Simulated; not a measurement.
# The cost of calculations on CH6OSiSn

CH6OSiSn (SMILES [OH][SnH]1[CH2][SiH2]1) has 10 atoms, and is taken here as neutral and with spin multiplicity 1. A run at the CCSD(T)/def2-TZVPP level (238 basis functions) took 2.5 min, on 4 threads of an Arm Neoverse V1. Every run below took under five minutes.

Neighbour distances include: Sn–Si 2.48 Å, Sn–O 1.97 Å, Sn–C 2.21 Å, Si–C 1.87 Å. Single points, computed with an electronic-structure code. Settings: core potential. Each run used 4 threads of an Arm Neoverse V1.

| Method | Basis | Energy (hartree) | Correlation energy (hartree) | HOMO–LUMO gap (eV) | Dipole (D) | Wall time | Notes |
| --- | --- | --- | --- | --- | --- | --- | --- |
| LDA | def2-TZVPP (238 functions) | −618.32430 | – | 3.10 | – | 1.3 s |  |
| revPBE-D4 | def2-TZVPP (238 functions) | −620.72757 | – | 3.19 | – | 2.0 s |  |
| B97M-V | def2-TZVPP (238 functions) | −620.66324 | – | 3.57 | – | 9.5 s |  |
| r²SCAN-D4 | def2-TZVPP (238 functions) | −620.75103 | – | 3.57 | 1.76 | 5.0 s | also forces |
| BHLYP-D4 | def2-TZVPP (238 functions) | −620.62536 | – | 6.66 | – | 3.1 s |  |
| HSE06-D4 | def2-TZVPP (238 functions) | −620.50010 | – | 4.20 | – | 3.3 s |  |
| PBE0-D4 | def2-TZVPP (238 functions) | −620.51479 | – | 4.96 | – | 3.0 s |  |
| B2PLYP | def2-TZVPP (238 functions) | −620.33487 | – | – | – | 5.5 s | 11 frozen orbitals |
| MP2 | def2-QZVPP (446 functions) | −619.66050 | −1.12436 | – | – | 18 s | 11 frozen orbitals |
| RPA@PBE | def2-TZVPP (238 functions) | −619.82913 | −1.37208 | – | – | 7.5 s | 11 frozen orbitals |
| CCSD(T) | def2-TZVPP (238 functions) | −619.44920 | −0.92977 | – | – | 2.5 min | 11 frozen orbitals |

At the same numerical settings on the same kind of machine, B2PLYP/def2-TZVPP took about 4.2 times as long as LDA/def2-TZVPP, RPA@PBE/def2-TZVPP about 5.8 times and CCSD(T)/def2-TZVPP about 120 times. No ratio to LDA/def2-TZVPP is drawn for r²SCAN-D4/def2-TZVPP or MP2/def2-QZVPP, since the runs differ in settings.

The CCSD(T)/def2-TZVPP run was launched with `dft run in.yaml --threads 4 --pin off --events-out ev --progress --plain --max-ram 10444MiB`.

Times are wall-clock times, each measured once on a shared host, where other jobs can slow it. The program was a development build of December 2026, and later builds may differ in speed. Unless noted, its times include a search for a lower state from other starts. The results hold for the settings shown, and need not be converged.
